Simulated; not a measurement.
# B33N32: results and run times by method

The system is a supercell of composition B33N32. A run at the HSE06 level (65 atoms, 1×1×1 shifted k mesh) needed 22 s, on one NVIDIA GB300 GPU and 8 threads of an Arm Neoverse V2.

Cell: 65 atoms, edges of 7.212 Å, angles of 90°, 5.77 Å³ per atom. Single points with forces, populations and analysis of states, computed with an electronic-structure code. Settings: a 1×1×1 shifted k mesh; spin-polarised; symmetry off.
- LDA (plane waves to 420 eV with PAW): 2.6 s on one NVIDIA H100 GPU and 2 threads of an AMD EPYC 7R13 (Zen 3); gap 0.71 eV, largest force 0.323 eV/Å, net moment 1.00 μB
- PBE (plane waves to 420 eV with PAW): 3.3 s on one NVIDIA H100 GPU and 2 threads of an AMD EPYC 7R13 (Zen 3); gap 0.95 eV, largest force 0.192 eV/Å, net moment 1.00 μB
- r²SCAN (plane waves to 500 eV with PAW): 6.2 s on one NVIDIA GB300 GPU and 8 threads of an Arm Neoverse V2; gap 1.52 eV, largest force 0.529 eV/Å, net moment 1.00 μB
- HSE06 (plane waves to 420 eV with PAW): 22 s on one NVIDIA GB300 GPU and 8 threads of an Arm Neoverse V2; gap 2.50 eV, largest force 0.554 eV/Å, net moment 1.00 μB
- PBE0 (plane waves to 420 eV with PAW): 20 s on one NVIDIA H100 GPU and 2 threads of an AMD EPYC 7R13 (Zen 3); gap 3.28 eV, largest force 0.575 eV/Å, net moment 1.00 μB

No ratio to PBE is drawn for r²SCAN, HSE06 or PBE0, because of different hardware or settings or searches for a lower state. The gap is 1.55 eV wider with HSE06 than with PBE.

The HSE06 run was launched with `dft run in.yaml --threads 8 --pin off --max-ram 118750MiB --runs-dir r --events-out ev --progress --plain --backend cuda --devices 0,`.

Times are wall-clock times, each measured once on a host shared with other jobs, which makes it rough. Other jobs may have used the GPU too. The times of the program are those of a development build of December 2026. With spin, its times can include a search for a lower state. Gaps lie between the cell's highest filled and lowest empty level on the k mesh. The 1×1×1 mesh is coarse, and a denser one would cost more. Results belong to these settings; their convergence is not shown here.
